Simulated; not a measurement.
# The cost of calculations on Na3PS4

The system is a crystal of composition Na3PS4. A run at the HSE06 level (16 atoms, 2×2×2 k mesh) finished in 33 s, on one NVIDIA H100 GPU and 2 threads of an AMD EPYC 7R13 (Zen 3). Every run below took under ten minutes.

Cell: 16 atoms, space group P-42_1c, edges of 6.929, 6.929 and 7.097 Å, angles of 90°, 21.30 Å³ per atom. Single points with forces, stress and bands on a path, run with an electronic-structure code. Settings: no spin polarisation. Hardware for each run: one NVIDIA H100 GPU and 2 threads of an AMD EPYC 7R13 (Zen 3).
- PBE (plane waves to 420 eV with PAW; 4×4×4 mesh; also fields on a grid): 11 s; gap 2.27 eV, pressure 1.4 GPa, largest force 0.225 eV/Å
- r²SCAN (plane waves to 500 eV with PAW; 4×4×4 mesh; also fields on a grid): 9.1 s; gap 2.67 eV, pressure 0.0 GPa, largest force 0.004 eV/Å
- HSE06 (plane waves to 420 eV with PAW; 2×2×2 mesh): 33 s; gap 3.37 eV, pressure 0.1 GPa, largest force 0.143 eV/Å
- PBE0 (plane waves to 420 eV with PAW; 2×2×2 mesh): 52 s; gap 4.10 eV, pressure 0.0 GPa, largest force 0.158 eV/Å

No ratio to PBE is drawn for r²SCAN, HSE06 or PBE0, since the runs differ in settings.

Starting cell: 16 atoms, space group P-42_1c, edges of 6.959, 6.959 and 7.083 Å, angles of 90°, 21.44 Å³ per atom. Relaxations of cell and atoms, computed with an electronic-structure code. Further output: fields on a grid. Settings: a 4×4×4 k mesh; no spin polarisation.
- PBE (plane waves to 420 eV with PAW): 7.9 min on 1 thread of an Arm Neoverse N1; relaxed volume 22.05 Å³/atom, gap 2.25 eV
- r²SCAN+rVV10 (plane waves to 500 eV with PAW): 7.0 min on 4 threads of an Arm Neoverse N1; relaxed volume 20.80 Å³/atom, gap 2.60 eV

No ratio is drawn from the two times, since the runs differ in hardware and settings.

The r²SCAN+rVV10 run was launched with `dft run input.yaml --threads 4 --pin off --max-ram 12288MiB --backend cpu --events-out ev --progress --plain --runs-dir out`.

Times are wall-clock times, each measured once on a shared host, where other jobs can slow it. Other jobs may have used the GPU too. The program was a development build of December 2026, and later builds may differ in speed. Gaps are read on the k mesh, which can miss the band edges. Results belong to these settings; their convergence is not shown here.
